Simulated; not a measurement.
# Mg5Si: results and run times by method

Mg5Si has 6 atoms, and is taken here with a charge of +1 and with spin multiplicity 2. A run at the CCSD(T)/def2-SVP level (108 basis functions) needed 65 s, on 4 threads of an Intel Xeon at 2.6 GHz, building on an earlier run.

Neighbour distances: Mg–Si 2.58 to 2.67 Å, Mg–Mg 3.05 to 3.37 Å. Single points, run with an electronic-structure code. Settings: unrestricted; no search from other starts; started from an earlier run. Each run used 4 threads of an Intel Xeon at 2.6 GHz.

| Method | Basis | Energy (hartree) | Correlation energy (hartree) | Wall time | Notes |
| --- | --- | --- | --- | --- | --- |
| PBE-D4 | def2-TZVP (197 functions) | −1288.93007 | – | 6.5 s | also forces |
| r²SCAN-D4 | def2-TZVP (197 functions) | −1289.50461 | – | 25 s |  |
| CAM-B3LYP-D4 | def2-TZVP (197 functions) | −1289.63313 | – | 27 s |  |
| LC-ωPBE | def2-TZVP (197 functions) | −1289.13468 | – | 19 s |  |
| PBE0-D4 | def2-TZVP (197 functions) | −1289.03345 | – | 12 s |  |
| MP2 | def2-TZVP (197 functions) | −1287.80201 | −1.04924 | 9.0 s | 10 frozen orbitals |
| CCSD(T) | def2-SVP (108 functions) | −1286.61141 | −0.31468 | 65 s | 10 frozen orbitals |

No ratio to PBE-D4/def2-TZVP is drawn for the higher levels, since the runs differ in settings. ⟨S²⟩ of the unrestricted determinant reaches 2.01, against 0.75 for a pure spin state. The T1 diagnostic reaches 0.047, so coupled cluster is less dependable here than usual.

The CCSD(T)/def2-SVP run was launched with `dft run in.yaml --threads 4 --pin off --events-out ev --progress --plain --max-ram 4787MiB`.

Times are wall-clock times, each measured once on a host shared with other jobs, which makes it rough. The times of the program are those of a development build of December 2026. Results belong to these settings; their convergence is not shown here.
